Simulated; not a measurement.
# Timings for GaAlGeH3F: PBE0, CCSD(T) and more

GaAlGeH3F has 7 atoms, and is taken here as neutral and with spin multiplicity 1. A run at the CCSD(T)/def2-SVP level (111 basis functions) finished in 6.9 s, on 2 threads of an Intel Xeon 6975P-C (Granite Rapids).

Neighbour distances include: Ga–Ge 2.48 Å, Al–Ge 2.48 Å, Ga–Al 2.79 Å, Ga–F 2.15 Å. Single points, run with an electronic-structure code. Each one ran with 2 threads of an Intel Xeon 6975P-C (Granite Rapids).

| Method | Basis | Energy (hartree) | Correlation energy (hartree) | HOMO–LUMO gap (eV) | Dipole (D) | Wall time | Notes |
| --- | --- | --- | --- | --- | --- | --- | --- |
| PBE0 | def2-TZVPD (218 functions) | −4345.32844 | – | 4.34 | 1.28 | 6.3 s | also forces |
| MP2 | def2-TZVPP (211 functions) | −4342.62822 | −0.80666 | – | – | 4.2 s | 24 frozen orbitals |
| CCSD(T) | def2-SVP (111 functions) | −4341.81822 | −0.72126 | – | – | 6.9 s | 24 frozen orbitals |

No ratio to PBE0/def2-TZVPD is drawn for MP2/def2-TZVPP or CCSD(T)/def2-SVP, since the runs differ in settings.

The CCSD(T)/def2-SVP run was launched with `dft run input.yaml --threads 2 --pin off --max-ram 4350MiB --events-out events.jsonl --progress --plain --runs-dir runs`.

Each time is the wall time of a single run on a host shared with other jobs, which makes it rough. The program was a development build of December 2026, and later builds may differ in speed. Unless noted, its times include a search for a lower state from other starts. The results hold for the settings shown, and need not be converged.
